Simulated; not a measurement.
# The cost of calculations on Si2PH5

Si2PH5 (SMILES [SiH2+][SiH2][PH]) has 8 atoms, and is taken here with a charge of +1 and with spin multiplicity 2. A run at the r²SCAN-D4/def2-SVP level (79 basis functions) finished in 5.7 s, on 1 thread of an Arm Neoverse V2. Every run below took under ten seconds.

Neighbour distances: Si–P 2.22 Å, Si–Si 2.39 Å, P–H 1.40 Å, Si–H 1.47 Å. Single points, computed with an electronic-structure code. Settings: unrestricted. Each run used 1 thread of an Arm Neoverse V2.
- r²SCAN-D4 (def2-SVP, 79 functions; no search from other starts): 5.7 s; energy −922.60188 hartree
- HF (STO-3G, 32 functions): 0.24 s; energy −910.81778 hartree

No cost ratio is given, since the runs differ in settings.

The r²SCAN-D4/def2-SVP run was launched with `dft run input.yaml --threads 1 --pin off --max-ram 2610MiB --events-out events.jsonl --progress --plain --runs-dir runs`.

Times are wall-clock times, each measured once on a shared host, where other jobs can slow it. The program was a development build of December 2026, and later builds may differ in speed. Unless noted, its times include a search for a lower state from other starts. Results belong to these settings; their convergence is not shown here.
